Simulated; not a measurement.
# Timings for Ti2H4: PBE, RPA@PBE and more

Ti2H4 has 6 atoms, and is taken here as neutral and with spin multiplicity 1. A run at the RPA@PBE/def2-TZVP level (114 basis functions) finished in 3.5 s, on 4 threads of an Intel Xeon Platinum 8488C (Sapphire Rapids), building on an earlier run. Every run below took under ten seconds.

Neighbour distances: Ti–Ti 2.12 Å, Ti–H 1.77 to 1.95 Å. Single points, run with an electronic-structure code. Settings: no search from other starts. Each run used 4 threads of an Intel Xeon Platinum 8488C (Sapphire Rapids).

| Method | Basis | Energy (hartree) | Correlation energy (hartree) | HOMO–LUMO gap (eV) | Dipole (D) | Wall time | Notes |
| --- | --- | --- | --- | --- | --- | --- | --- |
| BLYP-D4 | def2-TZVP (114 functions) | −1701.25512 | – | 0.51 | – | 0.70 s | started from an earlier run |
| PBE-D4 | def2-TZVP (114 functions) | −1700.75102 | – | 0.49 | 2.89 | 0.90 s | started from an earlier run; also forces |
| B97M-V | def2-TZVP (114 functions) | −1700.75929 | – | 0.88 | – | 2.6 s | started from an earlier run |
| r²SCAN-D4 | def2-TZVP (114 functions) | −1701.11537 | – | 0.84 | – | 1.4 s | started from an earlier run |
| HF | 6-31G (62 functions) | −1698.77634 | – | 7.39 | – | 0.55 s |  |
| B3LYP-D4 | 6-31G (62 functions) | −1701.06714 | – | 2.09 | – | 1.0 s |  |
| CAM-B3LYP-D4 | def2-TZVP (114 functions) | −1701.20424 | – | 4.55 | – | 2.1 s | started from an earlier run |
| HSE06-D4 | def2-TZVP (114 functions) | −1700.73553 | – | 1.82 | – | 1.1 s | started from an earlier run |
| B2PLYP | def2-TZVP (114 functions) | −1700.80192 | – | – | – | 2.2 s | 10 frozen orbitals; started from an earlier run |
| MP2 | def2-TZVP (114 functions) | −1699.63057 | −0.69907 | – | – | 3.1 s | 10 frozen orbitals; started from an earlier run |
| RPA@PBE | def2-TZVP (114 functions) | −1700.09545 | −1.31363 | – | – | 3.5 s | 10 frozen orbitals; started from an earlier run |

No ratio to PBE-D4/def2-TZVP is drawn for the higher levels, since the runs differ in settings.

The RPA@PBE/def2-TZVP run was launched with `dft run in.yaml --threads 4 --pin off --events-out ev --progress --plain --max-ram 3916MiB`.

Times are wall-clock times, each measured once on a shared host, where other jobs can slow it. The program was a development build of December 2026, and later builds may differ in speed. Results belong to these settings; their convergence is not shown here.
